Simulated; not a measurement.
Timings for CH3AlO: r²SCAN and PBE0

CH3AlO (SMILES C[O][Al]) has 6 atoms, and is taken here as neutral and with spin multiplicity 3, which need not be its ground state. A run at the PBE0/def2-TZVPD level (147 basis functions) finished in 4.4 min, on 1 thread of an Intel Xeon at 2.5 GHz (Skylake/Cascade Lake). Every run below took under five minutes.

Neighbour distances: Al–O 1.69 Å, C–O 1.39 Å, C–H 1.10 Å. Single point, computed with an electronic-structure code. Settings: def2-TZVPD (147 functions); unrestricted. PBE0 took 4.4 min on 1 thread of an Intel Xeon at 2.5 GHz (Skylake/Cascade Lake). Result: energy −357.28208 hartree.

Another geometry was used too. Neighbour distances: Al–O 1.65 Å, C–O 1.40 Å, C–H 1.09 Å. Single point, run with an electronic-structure code. Settings: def2-SVP (61 functions); unrestricted; no search from other starts. r²SCAN-D4 took 28 s on 1 thread of an Intel Xeon at 2.5 GHz (Skylake/Cascade Lake). Result: energy −357.21330 hartree.

The PBE0/def2-TZVPD run was launched with:
    dft run input.yaml --threads 1 --pin off --max-ram 2610MiB --events-out events.jsonl --progress --plain --runs-dir runs

Each time is the wall time of a single run on a host shared with other jobs, which makes it rough. The program was a development build of December 2026, and later builds may differ in speed. Unless noted, its times include a search for a lower state from other starts. The results hold for the settings shown, and need not be converged.
